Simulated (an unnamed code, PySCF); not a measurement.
# What PBE and CCSD(T) cost for CH7OPSi

CH7OPSi (SMILES CO[SiH2]P) has 11 atoms, and is taken here as neutral and with spin multiplicity 1. A run at the CCSD(T)/def2-TZVPP level (244 basis functions) needed 66 s in the unnamed code, on 4 threads of an Intel Xeon Platinum 8259CL (Cascade Lake).

Neighbour distances include: Si–P 2.26 Å, Si–O 1.64 Å, C–O 1.41 Å, P–H 1.42 Å. Single points, run with the unnamed code. Hardware for each run: 4 threads of an Intel Xeon Platinum 8259CL (Cascade Lake).

| Method | Basis | Energy (hartree) | Correlation energy (hartree) | HOMO–LUMO gap (eV) | Dipole (D) | Wall time | Notes |
| --- | --- | --- | --- | --- | --- | --- | --- |
| PBE-D4 | def2-TZVPP (244 functions) | −748.03657 | – | 5.50 | 0.47 | 2.4 s | also forces |
| r²SCAN-D4 | def2-TZVPP (244 functions) | −748.36822 | – | 6.08 | 0.47 | 3.8 s | also forces |
| B3LYP-D4 | def2-TZVPP (244 functions) | −748.54551 | – | 7.14 | 0.54 | 4.1 s | also forces |
| PBE0-D4 | def2-TZVPP (244 functions) | −748.10495 | – | 7.56 | – | 2.7 s |  |
| ωB97X-V | def2-TZVPP (244 functions) | −748.34770 | – | 11.88 | – | 7.0 s |  |
| B2PLYP | def2-TZVPP (244 functions) | −748.14735 | – | – | – | 4.6 s | 12 frozen orbitals |
| MP2 | def2-QZVPP (464 functions) | −747.35490 | −0.74771 | – | – | 21 s | 12 frozen orbitals |
| CCSD(T) | def2-TZVPP (244 functions) | −747.35932 | −0.77702 | – | – | 66 s | 12 frozen orbitals |

On like hardware and at like settings, r²SCAN-D4/def2-TZVPP took about 1.6 times as long as PBE-D4/def2-TZVPP, and B3LYP-D4/def2-TZVPP about 1.7 times. No ratio to PBE-D4/def2-TZVPP is drawn for the other higher levels, since the runs differ in settings.

Another geometry was used too. Neighbour distances include: Si–P 2.25 Å, Si–O 1.62 Å, C–O 1.40 Å, P–H 1.38 Å. NMR calculations, computed with PySCF 2.14.0 (with in-house routines). Settings: density fitting. Each run used 1 thread of an Arm Neoverse V1.

| Method | Basis | Mean C shielding (ppm) | Mean H shielding (ppm) | HOMO–LUMO gap (eV) | Notes |
| --- | --- | --- | --- | --- | --- |
| BP86 | def2-TZVPP (244 functions) | 131.3 | 28.04 | 5.52 |  |
| PBE0 | pcSseg-1 (117 functions) | 133.8 | 28.28 | 7.67 | also field gradients |

The CCSD(T)/def2-TZVPP run was launched with `dft run in.yaml --threads 4 --pin off --events-out ev --progress --plain --max-ram 10444MiB`.

Times are wall-clock times, each measured once on a shared host, where other jobs can slow it. The unnamed code was a development build of December 2026, and later builds may differ in speed. Unless noted, its times include a search for a lower state from other starts. The results hold for the settings shown, and need not be converged.
